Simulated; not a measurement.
# How long does RPA@PBE take for Mg4O4?

Mg4O4 has 8 atoms, and is taken here with a charge of −1 and with spin multiplicity 2. A run at the RPA@PBE/def2-TZVPD level (300 basis functions) needed 32 s, on 4 threads of an Arm Neoverse V2, building on an earlier run. Every run below took under a minute.

Neighbour distances: Mg–Mg 2.96 Å, Mg–O 1.85 Å. Single points, run with an electronic-structure code. Settings: def2-TZVPD (300 functions); unrestricted; no search from other starts; started from an earlier run. Hardware for each run: 4 threads of an Arm Neoverse V2.

| Method | Energy (hartree) | Correlation energy (hartree) | Wall time | Notes |
| --- | --- | --- | --- | --- |
| PBE-D4 | −1100.89353 | – | 13 s | also forces |
| B97M-V | −1101.40103 | – | 47 s |  |
| r²SCAN-D4 | −1101.44178 | – | 25 s |  |
| HF | −1098.27232 | – | 24 s |  |
| PBE0-D4 | −1100.92826 | – | 27 s |  |
| r²SCANh-D4 | −1101.40407 | – | 39 s |  |
| MP2 | −1100.09981 | −1.82747 | 23 s | 8 frozen orbitals |
| RPA@PBE | −1100.86460 | −2.69505 | 32 s | 8 frozen orbitals |

No ratio to PBE-D4 is drawn for the higher levels, since the runs differ in settings. The highest filled level lies above zero in at least one run, where the extra charge is then held only by the finite basis.

The RPA@PBE run was launched with `dft run in.yaml --threads 4 --pin off --events-out ev --progress --plain --max-ram 4787MiB`.

Each time is the wall time of a single run on a host shared with other jobs, which makes it rough. The program was a development build of December 2026, and later builds may differ in speed. The results hold for the settings shown, and need not be converged.
